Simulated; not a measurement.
Bi4Te3Se3 at 3 levels of theory: results, times and hardware

The system is a crystal of composition Bi4Te3Se3. A run at the HSE06 level (10 atoms, 4×4×4 k mesh) took 29 min, on 4 threads of an AMD EPYC 9R45 (Zen 5).

Starting cell: 10 atoms, space group Cm, edges of 4.321, 7.485 and 10.583 Å, angles of 96.8°, 101.8° and 90°, 33.26 Å³ per atom. Relaxations of cell and atoms, run with an electronic-structure code. Settings: a 6×4×6 k mesh; no spin polarisation. Hardware for each run: 4 threads of an Intel Xeon Platinum 8488C (Sapphire Rapids).

Method  Basis        Relaxed volume (Å³/atom)  Gap (eV)  Wall time
PBEsol  PAW, 420 eV  30.74                     0.31      2.8 min
r²SCAN  PAW, 500 eV  33.19                     0.98      4.0 min

No cost ratio is given, since the runs differ in settings.

Another cell: 10 atoms, space group Cm, edges of 4.261, 7.372 and 10.138 Å, angles of 97°, 102.1° and 90°, 30.89 Å³ per atom. Single points with forces, stress and bands on a path, run with an electronic-structure code. Settings: plane waves to 420 eV with PAW; no spin polarisation.

Method  k mesh  Gap (eV)  Pressure (GPa)  Largest force (eV/Å)  Wall time  Hardware
PBEsol  8×6×8   0.33      0.0             0.001                 87 s       4 threads, Intel Xeon Platinum 8488C (Sapphire Rapids)
HSE06   4×4×4   0.79      0.9             0.288                 29 min     4 threads, AMD EPYC 9R45 (Zen 5)

No cost ratio is given, since the runs differ in hardware and settings.

The HSE06 run was launched with:
    dft run input.yaml --threads 4 --pin off --max-ram 10240MiB --backend cpu --events-out ev --progress --plain --runs-dir out

Each time is the wall time of a single run on a host shared with other jobs, which makes it rough. The times of the program are those of a development build of December 2026. Gaps are read on the k mesh, which can miss the band edges. The results hold for the settings shown, and need not be converged.
